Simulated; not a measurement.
# C2H6BrFSi: results and run times by method

C2H6BrFSi (SMILES FCC([SiH3])Br) has 11 atoms, and is taken here as neutral and with spin multiplicity 1. A run at the CCSD(T)/def2-TZVPP level (267 basis functions) finished in 10 s, on one NVIDIA H100 GPU and 2 threads of an AMD EPYC 7R13 (Zen 3). Every run below took under a minute.

Neighbour distances include: C–Br 1.95 Å, Si–C 1.89 Å, C–F 1.38 Å, C–C 1.51 Å. Single points, run with an electronic-structure code.

| Method | Basis | Energy (hartree) | Correlation energy (hartree) | HOMO–LUMO gap (eV) | Dipole (D) | Wall time | Hardware | Notes |
| --- | --- | --- | --- | --- | --- | --- | --- | --- |
| PBE-D4 | def2-TZVPP (267 functions) | −3042.65006 | – | 5.14 | 0.30 | 7.0 s | 2 threads, AMD EPYC 7R13 (Zen 3) | also forces |
| r²SCAN-D4 | def2-TZVPP (267 functions) | −3043.25624 | – | 5.67 | 0.28 | 11 s | 2 threads, AMD EPYC 7R13 (Zen 3) | also forces |
| B3LYP-D4 | def2-TZVPP (267 functions) | −3043.45683 | – | 6.94 | 0.28 | 14 s | 2 threads, AMD EPYC 7R13 (Zen 3) | also forces |
| PBE0-D4 | def2-TZVPP (267 functions) | −3042.78113 | – | 7.42 | – | 9.0 s | 2 threads, AMD EPYC 7R13 (Zen 3) |  |
| ωB97M-V | def2-TZVPP (267 functions) | −3043.15071 | – | 11.64 | 0.27 | 24 s | 2 threads, AMD EPYC 7R13 (Zen 3) | also forces |
| B2PLYP | def2-TZVPP (267 functions) | −3042.75360 | – | – | – | 14 s | 2 threads, AMD EPYC 7R13 (Zen 3) | 17 frozen orbitals |
| MP2 | def2-QZVPP (510 functions) | −3041.52802 | −1.36970 | – | – | 7.5 s | 1 × NVIDIA H100 + 2 threads, AMD EPYC 7R13 (Zen 3) | 17 frozen orbitals |
| CCSD(T) | def2-TZVPP (267 functions) | −3041.16843 | −1.07633 | – | – | 10 s | 1 × NVIDIA H100 + 2 threads, AMD EPYC 7R13 (Zen 3) | 17 frozen orbitals |

No ratio to PBE-D4/def2-TZVPP is drawn for the higher levels, because of different hardware or settings or possibly different loads on the hosts.

Neighbour distances at the start include: C–Br 1.97 Å, Si–C 1.92 Å, C–F 1.39 Å, C–C 1.53 Å. Geometry optimisation, computed with an electronic-structure code. Settings: def2-TZVP (214 functions). PBE0-D4 took 19 s on one NVIDIA H100 GPU and 2 threads of an AMD EPYC 7R13 (Zen 3). Result: energy −3042.77953 hartree, dipole 0.28 D.

The CCSD(T)/def2-TZVPP run was launched with `dft run in.yaml --threads 2 --pin off --events-out ev --progress --plain --max-ram 22528MiB --backend cuda --devices 0, --max-vram 18GiB`.

Each time is the wall time of a single run on a shared host, where other jobs can slow it. Other jobs may have used the GPU too. The times of the program are those of a development build of December 2026. Unless noted, its times include a search for a lower state from other starts. Results belong to these settings; their convergence is not shown here.
